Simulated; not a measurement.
# C2H3FGaNS at 11 levels of theory: results, times and hardware

C2H3FGaNS (SMILES FC(S)=C=[N][GaH2]) has 9 atoms, and is taken here as neutral and with spin multiplicity 1. A run at the CCSD(T)/def2-TZVPP level (256 basis functions) needed 4.9 min, on 4 threads of an Arm Neoverse V1.

Neighbour distances include: Ga–N 1.83 Å, C–S 1.72 Å, C–F 1.36 Å, C–N 1.19 Å. Single points, run with an electronic-structure code. Each run used 4 threads of an Arm Neoverse V1.

| Method | Basis | Energy (hartree) | Correlation energy (hartree) | HOMO–LUMO gap (eV) | Wall time | Notes |
| --- | --- | --- | --- | --- | --- | --- |
| LDA | def2-TZVPP (256 functions) | −2549.53513 | – | 2.50 | 1.5 s |  |
| revPBE-D4 | def2-TZVPP (256 functions) | −2555.45217 | – | 2.56 | 2.4 s |  |
| B97M-V | def2-TZVPP (256 functions) | −2555.19746 | – | 2.78 | 11 s |  |
| r²SCAN | def2-TZVPP (256 functions) | −2555.55450 | – | – | 4.9 s |  |
| HSE06-D4 | def2-TZVPP (256 functions) | −2555.04918 | – | 3.48 | 4.4 s |  |
| PBE0-D4 | def2-TZVPP (256 functions) | −2555.06790 | – | 4.22 | 3.9 s |  |
| ωB97X-V | def2-TZVPP (256 functions) | −2555.38767 | – | 8.15 | 9.5 s |  |
| B2PLYP | def2-TZVPP (256 functions) | −2555.05282 | – | – | 7.5 s | 18 frozen orbitals |
| MP2 | def2-QZVPP (477 functions) | −2553.71938 | −1.46506 | – | 27 s | 18 frozen orbitals |
| RPA@PBE | def2-TZVPP (256 functions) | −2553.89379 | −1.80160 | – | 6.0 s | 18 frozen orbitals |
| CCSD(T) | def2-TZVPP (256 functions) | −2553.41402 | −1.22178 | – | 4.9 min | 18 frozen orbitals |

At the same numerical settings on the same kind of machine, B2PLYP/def2-TZVPP took about 5.0 times as long as LDA/def2-TZVPP, RPA@PBE/def2-TZVPP about 4.0 times and CCSD(T)/def2-TZVPP about 200 times. No ratio to LDA/def2-TZVPP is drawn for MP2/def2-QZVPP, since the runs differ in settings.

The CCSD(T)/def2-TZVPP run was launched with `dft run in.yaml --threads 4 --pin off --events-out ev --progress --plain --max-ram 10444MiB`.

Each time is the wall time of a single run on a shared host, where other jobs can slow it. The times of the program are those of a development build of December 2026. Unless noted, its times include a search for a lower state from other starts. The results hold for the settings shown, and need not be converged.
